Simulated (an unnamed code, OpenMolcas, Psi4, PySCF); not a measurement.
What CCSD(T) cost for CH6ClNSi

CH6ClNSi (SMILES C[SiH](N)Cl) has 10 atoms, and is taken here as neutral and with spin multiplicity 1. A run at the CCSD(T)/def2-QZVPP level (434 basis functions) took 16 s in the unnamed code, on one NVIDIA H100 GPU and 2 threads of an AMD EPYC 7R13 (Zen 3).

Neighbour distances include: Si–Cl 2.08 Å, Si–N 1.71 Å, Si–C 1.85 Å, Si–H 1.48 Å. Single points, run with the unnamed code.

Method      Basis                       Energy (hartree)  Correlation energy (hartree)  HOMO–LUMO gap (eV)  Dipole (D)  Wall time  Hardware                                            Notes
BLYP-D4     def2-TZVPP (230 functions)  −846.28779        –                             6.19                –           2.2 s      2 threads, AMD EPYC 7R13 (Zen 3)
revPBE-D4   def2-TZVPP (230 functions)  −846.17057        –                             6.33                –           2.1 s      2 threads, AMD EPYC 7R13 (Zen 3)
B97M-V      def2-TZVPP (230 functions)  −846.12822        –                             6.96                –           8.0 s      2 threads, AMD EPYC 7R13 (Zen 3)
r²SCAN-D4   def2-TZVPP (230 functions)  −846.21771        –                             7.28                2.01        4.7 s      2 threads, AMD EPYC 7R13 (Zen 3)                    also forces
HSE06-D4    def2-TZVPP (230 functions)  −845.92577        –                             7.83                –           3.6 s      2 threads, AMD EPYC 7R13 (Zen 3)
PBE0-D4     def2-TZVPP (230 functions)  −845.94615        –                             8.60                –           3.4 s      2 threads, AMD EPYC 7R13 (Zen 3)
r²SCAN0-D4  def2-TZVPP (230 functions)  −846.20255        –                             9.25                –           5.5 s      2 threads, AMD EPYC 7R13 (Zen 3)
B2PLYP      def2-TZVPP (230 functions)  −845.99439        –                             –                   –           6.0 s      2 threads, AMD EPYC 7R13 (Zen 3)                    12 frozen orbitals
RPA@PBE     def2-TZVPP (230 functions)  −845.55485        −1.18670                      –                   –           5.5 s      2 threads, AMD EPYC 7R13 (Zen 3)                    12 frozen orbitals
CCSD(T)     def2-TZVPP (230 functions)  −845.19808        −0.78392                      –                   –           6.0 s      1 × NVIDIA H100 + 2 threads, AMD EPYC 7R13 (Zen 3)  12 frozen orbitals
CCSD(T)     def2-QZVPP (434 functions)  −845.27852        −0.83746                      –                   –           16 s       1 × NVIDIA H100 + 2 threads, AMD EPYC 7R13 (Zen 3)  12 frozen orbitals

With matching settings and hardware, PBE0-D4/def2-TZVPP took about 1.6 times as long as BLYP-D4/def2-TZVPP, B2PLYP/def2-TZVPP about 2.8 times and RPA@PBE/def2-TZVPP about 2.6 times. No ratio to BLYP-D4/def2-TZVPP is drawn for r²SCAN-D4/def2-TZVPP, CCSD(T)/def2-TZVPP or CCSD(T)/def2-QZVPP, since the runs differ in hardware or settings.

Neighbour distances include: Si–Cl 2.08 Å, Si–N 1.71 Å, Si–C 1.85 Å, Si–H 1.48 Å. Single points, computed with Psi4 1.11. Settings: 6-31G* (76 functions).

Method      Energy (hartree)  Correlation energy (hartree)  HOMO–LUMO gap (eV)  Dipole (D)  Hardware                                             Notes
PBE         −845.73356        –                             6.74                2.38        1 thread, Intel Xeon 6975P-C (Granite Rapids)        also forces
r²SCAN      −846.09359        –                             7.62                2.40        1 thread, Intel Xeon Platinum 8259CL (Cascade Lake)  also forces
HF          −844.29822        –                             16.05               2.38        1 thread, Intel Xeon Platinum 8375C (Ice Lake)       also forces
HSE06       −845.86221        –                             8.36                2.38        1 thread, Intel Xeon Platinum 8259CL (Cascade Lake)  also forces
DSD-PBEP86  −845.34058        –                             –                   –           1 thread, Intel Xeon 6975P-C (Granite Rapids)        12 frozen orbitals; density fitting for correlation
MP2         −844.79655        −0.49832                      –                   –           1 thread, Intel Xeon Platinum 8375C (Ice Lake)       12 frozen orbitals
MP3         −844.83685        −0.53863                      –                   –           1 thread, Intel Xeon 6975P-C (Granite Rapids)        12 frozen orbitals
CCSD        −844.84476        −0.54654                      –                   –           1 thread, Intel Xeon Platinum 8375C (Ice Lake)       12 frozen orbitals

MP2 gives 91 % of the correlation energy of CCSD.

The geometry is the same as just above. Single points, computed with PySCF 2.14.0. Settings: 6-31G* (76 functions). Each one ran with 1 thread of an Arm Neoverse V2.

Method   Energy (hartree)  Correlation energy (hartree)  HOMO–LUMO gap (eV)  Dipole (D)  Notes
PBE      −845.73356        –                             6.74                2.38
r²SCAN   −846.09367        –                             7.62                2.40
PBE0     −845.82147        –                             9.15                2.39
B2PLYP   −845.80950        –                             –                   –           12 frozen orbitals
CCSD(T)  −844.85731        −0.55909                      –                   –           12 frozen orbitals

The geometry is the same as just above. Single points, computed with OpenMolcas 26.06. Settings: 6-31G* (76 functions). Each one ran with 1 thread of an AMD EPYC 7R43 (Zen 3).

Method   Energy (hartree)  Correlation energy (hartree)  HOMO–LUMO gap (eV)  Dipole (D)  Notes
PBE      −845.73356        –                             6.74                2.38        also forces
r²SCAN   −846.09367        –                             7.62                2.40        also forces
HF       −844.29822        –                             16.05               2.38        also forces
B3LYP    −846.24368        –                             8.58                2.34        also forces
B2PLYP   −845.80950        –                             –                   –           12 frozen orbitals
MP2      −844.79655        −0.49832                      –                   –           12 frozen orbitals
CCSD(T)  −844.85731        −0.55909                      –                   –           12 frozen orbitals

MP2 gives 89 % of the correlation energy of CCSD(T).

The CCSD(T)/def2-QZVPP run was launched with:
    dft run in.yaml --threads 2 --pin off --events-out ev --progress --plain --max-ram 32768MiB --backend cuda --devices 0, --max-vram 18GiB

Times are wall-clock times, each measured once on a host shared with other jobs, which makes it rough. Other jobs may have used the GPU too. The times of the unnamed code are those of a development build of December 2026. Unless noted, its times include a search for a lower state from other starts. Results belong to these settings; their convergence is not shown here.
